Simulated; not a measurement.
# C6H6BN: results and run times by method

C6H6BN (SMILES CC1=CB(C#N)C=C1) has 14 atoms, and is taken here as neutral and with spin multiplicity 3, which need not be its ground state. A run at the PBE0/def2-SVPD level (208 basis functions) took 25 s, on 2 threads of an Intel Xeon at 2.5 GHz (Skylake/Cascade Lake). Every run below took under a minute.

Neighbour distances: C–N 1.16 Å, C–C 1.34 to 1.52 Å, B–C 1.54 to 1.58 Å, C–H 1.09 to 1.10 Å. Single point, computed with an electronic-structure code. Settings: def2-SVPD (208 functions); unrestricted. PBE0 took 25 s on 2 threads of an Intel Xeon at 2.5 GHz (Skylake/Cascade Lake). Result: energy −311.15532 hartree.

Another geometry was used too. Neighbour distances: C–N 1.15 Å, C–C 1.33 to 1.50 Å, B–C 1.51 to 1.58 Å, C–H 1.08 to 1.09 Å. Single point, run with an electronic-structure code. Settings: def2-SVP (142 functions); unrestricted; no search from other starts. r²SCAN-D4 took 15 s on 2 threads of an Intel Xeon at 2.5 GHz (Skylake/Cascade Lake). Result: energy −311.33561 hartree.

The PBE0/def2-SVPD run was launched with `dft run input.yaml --threads 2 --pin off --max-ram 5220MiB --events-out events.jsonl --progress --plain --runs-dir runs`.

Times are wall-clock times, each measured once on a host shared with other jobs, which makes it rough. The program was a development build of December 2026, and later builds may differ in speed. Unless noted, its times include a search for a lower state from other starts. Results belong to these settings; their convergence is not shown here.
